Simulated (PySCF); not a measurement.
# How long does PBE0 take for C4H4FNSe?

C4H4FNSe (SMILES FCc1cc[se]n1) has 11 atoms, and is taken here as neutral and with spin multiplicity 1. An NMR calculation at the PBE0/pcSseg-1 level (163 basis functions) needed 19 s in PySCF, on 1 thread of an Arm Neoverse V2.

Neighbour distances include: N–Se 1.77 Å, C–Se 1.84 Å, C–F 1.37 Å, C–N 1.31 Å. NMR calculations with field gradients, computed with PySCF 2.14.0 (with in-house routines). Settings: density fitting.

| Method | Basis | Mean C shielding (ppm) | Mean H shielding (ppm) | HOMO–LUMO gap (eV) | Wall time | Hardware | Notes |
| --- | --- | --- | --- | --- | --- | --- | --- |
| PBE | aug-cc-pVDZ (210 functions) | 62.7 | 24.29 | 4.16 | 15 s | 1 thread, Intel Xeon 6975P-C (Granite Rapids) | continuum solvent, chloroform; also a triplet excitation |
| LC-ωPBE | 6-31G (89 functions) | 71.2 | 25.85 | 10.91 | 14 s | 1 thread, Intel Xeon 6975P-C (Granite Rapids) |  |
| PBE0 | pcSseg-1 (163 functions) | 47.5 | 24.53 | 6.07 | 19 s | 1 thread, Arm Neoverse V2 | also fields on a grid |

No ratio to PBE/aug-cc-pVDZ is drawn for LC-ωPBE/6-31G or PBE0/pcSseg-1, since the runs differ in hardware or settings.

Each time is the wall time of a single run on a shared host, where other jobs can slow it. Results belong to these settings; their convergence is not shown here.
